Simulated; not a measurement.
# What HF and r²SCAN cost for B2SiH5OCl

B2SiH5OCl (SMILES B[SiH2]OBCl) has 10 atoms, and is taken here as neutral and with spin multiplicity 1. A run at the r²SCAN-D4/def2-SVP level (103 basis functions) needed 0.93 s, on 2 threads of an Intel Xeon 6975P-C (Granite Rapids).

Neighbour distances include: B–Cl 1.73 Å, Si–O 1.65 Å, B–Si 1.96 Å, B–O 1.30 Å. Single points, computed with an electronic-structure code. Each one ran with 2 threads of an Intel Xeon 6975P-C (Granite Rapids).
- r²SCAN-D4 (def2-SVP, 103 functions; no search from other starts): 0.93 s; energy −877.23065 hartree, HOMO–LUMO gap 3.87 eV
- HF (STO-3G, 38 functions): 0.20 s; energy −865.78976 hartree

No cost ratio is given, since the runs differ in settings.

The r²SCAN-D4/def2-SVP run was launched with `dft run input.yaml --threads 2 --pin off --max-ram 4350MiB --events-out events.jsonl --progress --plain --runs-dir runs`.

Each time is the wall time of a single run on a shared host, where other jobs can slow it. The program was a development build of December 2026, and later builds may differ in speed. Unless noted, its times include a search for a lower state from other starts. Results belong to these settings; their convergence is not shown here.
